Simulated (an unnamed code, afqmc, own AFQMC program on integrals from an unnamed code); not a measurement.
Timings for VN2H4S: PBE, CCSD(T) and more

VN2H4S has 8 atoms, and is taken here as neutral and with spin multiplicity 4, which need not be its ground state. A run at the CCSD(T)/def2-TZVPP level (224 basis functions) needed 48 s in the unnamed code, on one NVIDIA H100 GPU and 1 thread of an AMD EPYC 7R13 (Zen 3).

Neighbour distances: V–S 2.28 Å, V–N 1.83 to 1.85 Å, N–H 1.02 Å. Single points, run with the unnamed code. Settings: unrestricted. Hardware for each run: one NVIDIA H100 GPU and 1 thread of an AMD EPYC 7R13 (Zen 3).

Method   Basis                       Energy (hartree)  Correlation energy (hartree)  Wall time  Notes
PBE      def2-TZVP (168 functions)   −1453.67494       –                             14 s
r²SCAN   def2-TZVP (168 functions)   −1454.08367       –                             14 s
B3LYP    def2-TZVP (168 functions)   −1454.23204       –                             9.0 s
PBE0     def2-TZVP (168 functions)   −1453.71071       –                             11 s
ωB97M-V  def2-TZVP (168 functions)   −1454.04584       –                             13 s
B2PLYP   def2-TZVP (168 functions)   −1453.70152       –                             10 s       16 frozen orbitals
MP2      def2-QZVPP (397 functions)  −1452.54936       −0.76437                      35 s       16 frozen orbitals
CCSD(T)  def2-TZVPP (224 functions)  −1452.54600       −0.79565                      48 s       16 frozen orbitals

No ratio to PBE/def2-TZVP is drawn for the higher levels, because of different settings or searches for a lower state. A busy host probably lengthened several of these runs.

The geometry is the same as above. Single point, run with afqmc (an in-house AFQMC program). Settings: def2-SVP (97 functions); unrestricted; 25 correlated electrons; integrals made beforehand; AFQMC/CISD (phaseless, with the CISD trial state; statistical error 0.32 millihartree) on one NVIDIA H100 GPU and 2 threads of an AMD EPYC 7R13 (Zen 3). Result: energy −1451.96618 hartree.

The CCSD(T)/def2-TZVPP run was launched with:
    dft run in.yaml --threads 1 --pin off --events-out ev --progress --plain --max-ram 24576MiB --backend cuda --devices 0, --max-vram 18GiB

Times are wall-clock times, each measured once on a shared host, where other jobs can slow it. Other jobs may have used the GPU too. The times of the unnamed code are those of a development build of December 2026. Unless noted, its times include a search for a lower state from other starts. The results hold for the settings shown, and need not be converged.
